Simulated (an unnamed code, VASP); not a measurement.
# How long does r²SCAN take for Hf2PdH2?

The system is a crystal of composition Hf2PdH2. A run at the r²SCAN+U level (5 atoms, 11×11×11 k mesh) needed 28 min in VASP, with 1 MPI rank on an Intel Xeon Platinum 8488C (Sapphire Rapids).

Cell: 5 atoms, space group I4/mmm, edges of 6.452 Å, angles of 150.9°, 150.9° and 41.6°, 12.67 Å³ per atom. Single points with forces and stress, computed with VASP 6.6.1. Settings: no spin polarisation.
- PBE (plane waves to 520 eV with PAW (H, Hf_pv, Pd); 11×11×11 mesh): 6.9 min with 1 MPI rank on an Intel Xeon Platinum 8488C (Sapphire Rapids); no gap, pressure −0.3 GPa, largest force 0.104 eV/Å
- PBEsol (plane waves to 520 eV with PAW (H, Hf_pv, Pd); 12×12×12 mesh): 6.8 min with 1 MPI rank on an Intel Xeon Platinum 8124M (Skylake/Cascade Lake); no gap, pressure −5.9 GPa, largest force 0.030 eV/Å
- r²SCAN+U (plane waves to 550 eV with PAW (H, Hf_pv, Pd); 11×11×11 mesh; U = 6 eV on Hf, 6 eV on Pd; also fields on a grid): 28 min with 1 MPI rank on an Intel Xeon Platinum 8488C (Sapphire Rapids); no gap, pressure 7.0 GPa, largest force 0.469 eV/Å

No ratio to PBE is drawn for r²SCAN+U, since the runs differ in settings. The time of r²SCAN+U includes a first step with PBE, which took 6.8 min.

The starting cell is the same as above. Relaxation of cell and atoms, run with the unnamed code. Settings: plane waves to 500 eV with PAW; an 11×11×11 k mesh; no spin polarisation; r²SCAN. Result: relaxed volume 12.49 Å³/atom, no gap.

Each step of the r²SCAN+U run was launched with `mpirun -np 1 vasp_std > vasp.out`.

Times are wall-clock times, each measured once on a host shared with other jobs, which makes it rough. The results hold for the settings shown, and need not be converged.
